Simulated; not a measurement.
GaSiH2SF: results and run times by method

GaSiH2SF has 6 atoms, and is taken here as neutral and with spin multiplicity 1. A run at the CCSD(T)/def2-TZVPP level (191 basis functions) needed 99 s, on 2 threads of an Arm Neoverse V1.

Neighbour distances: Ga–S 2.35 Å, Si–S 2.09 Å, Si–F 1.62 Å, Si–H 1.48 Å. Single points, run with an electronic-structure code. Hardware for each run: 2 threads of an Arm Neoverse V1.

Method      Basis                       Energy (hartree)  Correlation energy (hartree)  HOMO–LUMO gap (eV)  Dipole (D)  Wall time  Notes
LDA         def2-TZVPP (191 functions)  −2707.58640       –                             3.44                –           1.6 s
BLYP-D4     def2-TZVPP (191 functions)  −2713.86515       –                             3.48                –           2.9 s
B97M-V      def2-TZVPP (191 functions)  −2713.20367       –                             3.80                –           12 s
r²SCAN-D4   def2-TZVPP (191 functions)  −2713.68008       –                             3.96                1.02        7.5 s      also forces
HSE06-D4    def2-TZVPP (191 functions)  −2713.16188       –                             4.46                –           5.0 s
PBE0-D4     def2-TZVPP (191 functions)  −2713.18044       –                             5.22                –           4.3 s
r²SCAN0-D4  def2-TZVPP (191 functions)  −2713.63218       –                             5.49                –           8.5 s
PBE-QIDH    def2-TZVPP (191 functions)  −2712.65130       –                             –                   –           8.0 s      20 frozen orbitals
MP2         def2-QZVPP (346 functions)  −2711.63202       −1.04119                      –                   –           25 s       20 frozen orbitals
RPA@PBE     def2-TZVPP (191 functions)  −2711.64681       −1.19004                      –                   –           6.5 s      20 frozen orbitals
CCSD(T)     def2-TZVPP (191 functions)  −2711.32475       −0.79873                      –                   –           99 s       20 frozen orbitals

With matching settings and hardware, PBE-QIDH/def2-TZVPP took about 5.0 times as long as LDA/def2-TZVPP, RPA@PBE/def2-TZVPP about 4.1 times and CCSD(T)/def2-TZVPP about 62 times. No ratio to LDA/def2-TZVPP is drawn for r²SCAN-D4/def2-TZVPP or MP2/def2-QZVPP, since the runs differ in settings.

The CCSD(T)/def2-TZVPP run was launched with:
    dft run in.yaml --threads 2 --pin off --events-out ev --progress --plain --max-ram 4352MiB

Each time is the wall time of a single run on a host shared with other jobs, which makes it rough. The times of the program are those of a development build of December 2026. Unless noted, its times include a search for a lower state from other starts. The results hold for the settings shown, and need not be converged.
